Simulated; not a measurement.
# What PBE and r²SCAN cost for CaMg5

The system is a crystal of composition CaMg5. A run at the r²SCAN level (6 atoms, 6×6×4 k mesh) finished in 39 s, on 1 thread of an Intel Xeon Platinum 8259CL (Cascade Lake). Every run below took under a minute.

Cell: 6 atoms, space group Cm, edges of 6.565, 6.565 and 7.580 Å, angles of 103.8°, 103.8° and 29.2°, 25.72 Å³ per atom. Single points with forces and stress, run with an electronic-structure code. Settings: a 6×6×4 k mesh; no spin polarisation.
- PBE (plane waves to 420 eV with PAW): 7.2 s on 4 threads of an Intel Xeon Platinum 8259CL (Cascade Lake); no gap, pressure 0.1 GPa, largest force 0.077 eV/Å
- r²SCAN (plane waves to 500 eV with PAW): 39 s on 1 thread of an Intel Xeon Platinum 8259CL (Cascade Lake); no gap, pressure −0.3 GPa, largest force 0.086 eV/Å

No cost ratio is given, since the runs differ in hardware and settings.

The r²SCAN run was launched with `dft run input.yaml --threads 1 --pin off --max-ram 2560MiB --backend cpu --events-out ev --progress --plain --runs-dir out`.

Each time is the wall time of a single run on a shared host, where other jobs can slow it. The program was a development build of December 2026, and later builds may differ in speed. The results hold for the settings shown, and need not be converged.
